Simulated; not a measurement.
# What PBE and HSE06 cost for InSi11N16H

The system is a supercell of composition InSi11N16H with a charge of −1 per cell. A run at the HSE06 level (29 atoms, 1×1×1 shifted k mesh) took 16 s, on 8 threads of an Intel Xeon 6975P-C (Granite Rapids), building on an earlier run.

Cell: 29 atoms, edges of 7.663, 7.663 and 5.852 Å, angles of 90°, 90° and 120°, 10.26 Å³ per atom. Single points with forces, computed with an electronic-structure code. Settings: a 1×1×1 shifted k mesh; spin-polarised; total moment held. Each one ran with 8 threads of an Intel Xeon 6975P-C (Granite Rapids).
- LDA (plane waves to 420 eV with PAW (an earlier set)): 2.3 s; gap 0.94 eV, largest force 0.190 eV/Å, net moment 1.00 μB
- PBE (plane waves to 550 eV with PAW (an earlier set)): 2.5 s; gap 1.20 eV, largest force 0.007 eV/Å, net moment 1.00 μB
- r²SCAN (plane waves to 500 eV with PAW (an earlier set)): 4.1 s; gap 1.94 eV, largest force 0.192 eV/Å, net moment 1.00 μB
- HSE06 (plane waves to 420 eV with PAW (an earlier set); started from an earlier run; also populations, field gradients and analysis of states): 16 s; gap 2.70 eV, largest force 0.271 eV/Å, net moment 1.00 μB

No ratio to PBE is drawn for r²SCAN or HSE06, since the runs differ in settings. From LDA to HSE06 the gap goes from 0.94 to 2.70 eV.

The HSE06 run was launched with `dft run input.yaml --threads 8 --pin off --max-ram 18841MiB --backend cpu --events-out ev --progress --plain --runs-dir out`.

Each time is the wall time of a single run on a host shared with other jobs, which makes it rough. The times of the program are those of a development build of December 2026. With spin, its times can include a search for a lower state. Gaps lie between the cell's highest filled and lowest empty level on the k mesh. The 1×1×1 mesh is coarse, and a denser one would cost more. The results hold for the settings shown, and need not be converged.
